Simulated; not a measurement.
# Timings for CF4Li: PBE, CCSD(T) and more

CF4Li (SMILES FC(F)(F)F.[Li+]) has 6 atoms, and is taken here with a charge of +1 and with spin multiplicity 1. A run at the CCSD(T)/def2-TZVPPD level (219 basis functions) finished in 28 s, on 4 threads of an Intel Xeon 6975P-C (Granite Rapids).

Neighbour distances: C–F 1.29 to 1.42 Å. No bond of normal length joins Li and CF4, which come within 3.65 Å. Single points, run with an electronic-structure code. Settings: def2-TZVPPD (219 functions). Hardware for each run: 4 threads of an Intel Xeon 6975P-C (Granite Rapids).
- PBE-D4: 0.75 s; energy −444.53787 hartree
- r²SCAN-D4: 1.4 s; energy −444.79674 hartree
- B3LYP-D4: 1.1 s; energy −444.97935 hartree
- PBE0-D4: 1.1 s; energy −444.53960 hartree, HOMO–LUMO gap 9.25 eV
- ωB97M-V: 2.5 s; energy −444.87076 hartree
- CCSD(T) (5 frozen orbitals): 28 s; energy −444.29929 hartree, correlation energy −1.22346 hartree

At the same numerical settings on the same kind of machine, ωB97M-V took about 1.9 times as long as r²SCAN-D4, and CCSD(T) about 20 times.

The CCSD(T) run was launched with `dft run in.yaml --threads 4 --pin off --events-out ev --progress --plain --max-ram 9574MiB`.

Times are wall-clock times, each measured once on a shared host, where other jobs can slow it. The times of the program are those of a development build of December 2026. Unless noted, its times include a search for a lower state from other starts. Results belong to these settings; their convergence is not shown here.
